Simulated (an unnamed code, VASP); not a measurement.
What r²SCAN cost for InSb2N3

The system is a crystal of composition InSb2N3. A relaxation of cell and atoms at the r²SCAN+rVV10 level (6 atoms, 12×12×2 k mesh) needed 5.9 min in the unnamed code, on 2 threads of an AMD EPYC 7R13 (Zen 3).

Starting cell: 6 atoms, space group P3m1, edges of 3.439, 3.439 and 9.908 Å, angles of 90°, 90° and 120°, 16.91 Å³ per atom. Relaxation of cell and atoms, run with the unnamed code. Further output: fields on a grid. Settings: plane waves to 500 eV with PAW; a 12×12×2 k mesh; no spin polarisation. r²SCAN+rVV10 took 5.9 min on 2 threads of an AMD EPYC 7R13 (Zen 3). Result: relaxed volume 18.83 Å³/atom, no gap.

Another cell: 12 atoms, edges of 3.364, 7.254 and 9.524 Å, angles of 104°, 89.9° and 117.7°, 16.51 Å³ per atom. Single point with forces, stress and fields on a grid, computed with VASP 6.6.1. Settings: plane waves to 600 eV with PAW (In_d, N, Sb); a 6×6×2 k mesh; no spin polarisation; PBEsol. Result: gap 0.25 eV, pressure 0.2 GPa, largest force 0.142 eV/Å.

The r²SCAN+rVV10 run was launched with:
    dft run input.yaml --threads 2 --pin off --max-ram 29491MiB --backend cpu --events-out ev --progress --plain --runs-dir out

Each time is the wall time of a single run on a shared host, where other jobs can slow it. The times of the unnamed code are those of a development build of December 2026. Gaps are read on the k mesh, which can miss the band edges. Results belong to these settings; their convergence is not shown here.
